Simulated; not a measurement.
# How long does r²SCAN take for C4H5B2Br?

C4H5B2Br (SMILES BC1=CBC(Br)=C1) has 12 atoms, and is taken here as neutral and with spin multiplicity 1. A run at the r²SCAN-D4/def2-SVP level (141 basis functions) needed 8.4 s, on 2 threads of an AMD EPYC (Zen 3). Every run below took under ten seconds.

Neighbour distances include: C–Br 1.90 Å, C–C 1.34 to 1.50 Å, B–C 1.54 to 1.57 Å, C–H 1.08 Å. Single points, run with an electronic-structure code. Each run used 2 threads of an AMD EPYC (Zen 3).

| Method | Basis | Energy (hartree) | HOMO–LUMO gap (eV) | Wall time | Notes |
| --- | --- | --- | --- | --- | --- |
| r²SCAN-D4 | def2-SVP (141 functions) | −2778.59621 | 1.21 | 8.4 s | no search from other starts |
| HF | STO-3G (53 functions) | −2745.86698 | – | 1.8 s |  |

No ratio is drawn from the two times, since the runs differ in settings.

The r²SCAN-D4/def2-SVP run was launched with `dft run input.yaml --threads 2 --pin off --max-ram 5220MiB --events-out events.jsonl --progress --plain --runs-dir runs`.

Each time is the wall time of a single run on a host shared with other jobs, which makes it rough. The program was a development build of December 2026, and later builds may differ in speed. Unless noted, its times include a search for a lower state from other starts. The results hold for the settings shown, and need not be converged.
